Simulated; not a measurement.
The cost of calculations on C2H3BClFO2

C2H3BClFO2 has 10 atoms, and is taken here with a charge of +1 and with spin multiplicity 2. A run at the r²SCAN50/x2c-TZVPPall level (270 basis functions) finished in 21 s, on 4 threads of an Arm Neoverse V1.

Neighbour distances include: B–Cl 1.75 Å, C–O 1.19 to 1.38 Å, B–F 1.31 Å, B–O 1.36 Å. Single points, computed with an electronic-structure code. Settings: unrestricted. Hardware for each run: 4 threads of an Arm Neoverse V1.

Method    Basis                         Energy (hartree)  Wall time  Notes
PBE       6-31G (73 functions)          −812.41253        4.5 s      also forces
r²SCAN50  x2c-TZVPPall (270 functions)  −814.62836        21 s

No cost ratio is given, since the runs differ in settings.

The r²SCAN50/x2c-TZVPPall run was launched with:
    dft run in.yaml --threads 4 --pin off --events-out ev --progress --plain --max-ram 10444MiB

Each time is the wall time of a single run on a shared host, where other jobs can slow it. The program was a development build of December 2026, and later builds may differ in speed. Unless noted, its times include a search for a lower state from other starts. The results hold for the settings shown, and need not be converged.
